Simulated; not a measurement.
# CH6BFSn: results and run times by method

CH6BFSn (SMILES [BH3-][Sn+]([CH3])[F]) has 10 atoms, and is taken here as neutral and with spin multiplicity 1. A run at the CCSD(T)/def2-SVP level (98 basis functions) finished in 5.1 s, on 2 threads of an Intel Xeon 6975P-C (Granite Rapids).

Neighbour distances include: Sn–F 1.99 Å, Sn–C 2.21 Å, B–Sn 2.30 Å, C–H 1.11 Å. Single points, computed with an electronic-structure code. Settings: core potential. Each one ran with 2 threads of an Intel Xeon 6975P-C (Granite Rapids).

| Method | Basis | Energy (hartree) | Correlation energy (hartree) | HOMO–LUMO gap (eV) | Dipole (D) | Wall time | Notes |
| --- | --- | --- | --- | --- | --- | --- | --- |
| PBE0 | def2-TZVPD (224 functions) | −380.60550 | – | 4.87 | 3.51 | 4.2 s | also forces |
| MP2 | def2-TZVPP (227 functions) | −379.77583 | −0.88186 | – | – | 2.9 s | 7 frozen orbitals |
| CCSD(T) | def2-SVP (98 functions) | −379.28691 | −0.60553 | – | – | 5.1 s | 7 frozen orbitals |

No ratio to PBE0/def2-TZVPD is drawn for MP2/def2-TZVPP or CCSD(T)/def2-SVP, since the runs differ in settings.

Another geometry was used too. Neighbour distances include: Sn–F 2.07 Å, Sn–C 2.31 Å, B–Sn 2.58 Å, C–H 1.09 Å. Single point, run with an electronic-structure code. Settings: def2-SVP (98 functions); no search from other starts; core potential. r²SCAN-D4 took 0.72 s on 2 threads of an Intel Xeon 6975P-C (Granite Rapids). Result: energy −380.54692 hartree, HOMO–LUMO gap 3.10 eV.

The CCSD(T)/def2-SVP run was launched with `dft run input.yaml --threads 2 --pin off --max-ram 4350MiB --events-out events.jsonl --progress --plain --runs-dir runs`.

Times are wall-clock times, each measured once on a shared host, where other jobs can slow it. The times of the program are those of a development build of December 2026. Unless noted, its times include a search for a lower state from other starts. Results belong to these settings; their convergence is not shown here.
